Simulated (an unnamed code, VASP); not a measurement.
The cost of calculations on Cd16S16O

The system is a supercell of composition Cd16S16O. A run at the HSE06 level (33 atoms, 1×1×1 shifted k mesh) finished in 2.1 min in the unnamed code, on 8 threads of an Arm Neoverse V2.

Cell: 33 atoms, edges of 8.328, 8.328 and 13.535 Å, angles of 90°, 90° and 120°, 24.63 Å³ per atom. Single points with forces, run with the unnamed code. Settings: no spin polarisation. Each one ran with 8 threads of an Arm Neoverse V2.

Method  Basis                         k mesh         Gap (eV)  Largest force (eV/Å)  Wall time
LDA     PAW (an earlier set), 420 eV  1×1×1 shifted  2.34      0.481                 7.5 s
PBE     PAW (an earlier set), 420 eV  2×2×2 shifted  1.61      0.204                 26 s
r²SCAN  PAW (an earlier set), 500 eV  1×1×1 shifted  2.95      0.199                 12 s
HSE06   PAW (an earlier set), 420 eV  1×1×1 shifted  3.76      0.502                 2.1 min

On like hardware and at like settings, HSE06 took about 17 times as long as LDA. No ratio to LDA is drawn for r²SCAN, since the runs differ in settings. The gap is 1.42 eV wider with HSE06 than with LDA.

Cell: 33 atoms, edges of 8.328, 8.328 and 13.535 Å, angles of 90°, 90° and 120°, 24.63 Å³ per atom. Its atoms' positions may differ from those above. Single points with forces and stress, computed with VASP 6.6.1. Settings: plane waves to 520 eV with PAW (Cd, O, S); a 1×1×1 k mesh; no spin polarisation.

Method  Gap (eV)  Pressure (GPa)  Largest force (eV/Å)  Notes
PBE     1.06      3.4             0.132
PBE0    2.92      1.6             0.616                 PRECFOCK = Fast

The gap is 1.86 eV wider with PBE0 than with PBE.

The HSE06 run was launched with:
    dft run input.yaml --threads 8 --pin off --max-ram 19783MiB --backend cpu --events-out ev --progress --plain --runs-dir out

Each time is the wall time of a single run on a host shared with other jobs, which makes it rough. The unnamed code was a development build of December 2026, and later builds may differ in speed. Gaps lie between the cell's highest filled and lowest empty level on the k mesh. The 1×1×1 mesh is coarse, and a denser one would cost more. Results belong to these settings; their convergence is not shown here.
